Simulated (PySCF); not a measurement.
The cost of calculations on C4H8BNS

C4H8BNS (SMILES CC#CB(N)SC) has 15 atoms, and is taken here as neutral and with spin multiplicity 1. An NMR calculation at the PBE0/pcSseg-1 level (166 basis functions) finished in 32 s in PySCF, on 1 thread of an Arm Neoverse N1. Every run below took under a minute.

Neighbour distances include: C–S 1.83 Å, B–S 1.82 Å, C–C 1.21 to 1.45 Å, B–N 1.39 Å. NMR calculations, run with PySCF 2.14.0 (with in-house routines). Settings: pcSseg-1 (166 functions); density fitting. Hardware for each run: 1 thread of an Arm Neoverse N1.

Method  Mean C shielding (ppm)  Mean H shielding (ppm)  HOMO–LUMO gap (eV)  Wall time  Notes
revPBE  126.4                   29.12                   4.27                40 s
PBE0    129.6                   29.10                   6.29                32 s       also field gradients

No cost ratio is given, since the runs differ in settings.

Times are wall-clock times, each measured once on a shared host, where other jobs can slow it. Results belong to these settings; their convergence is not shown here.
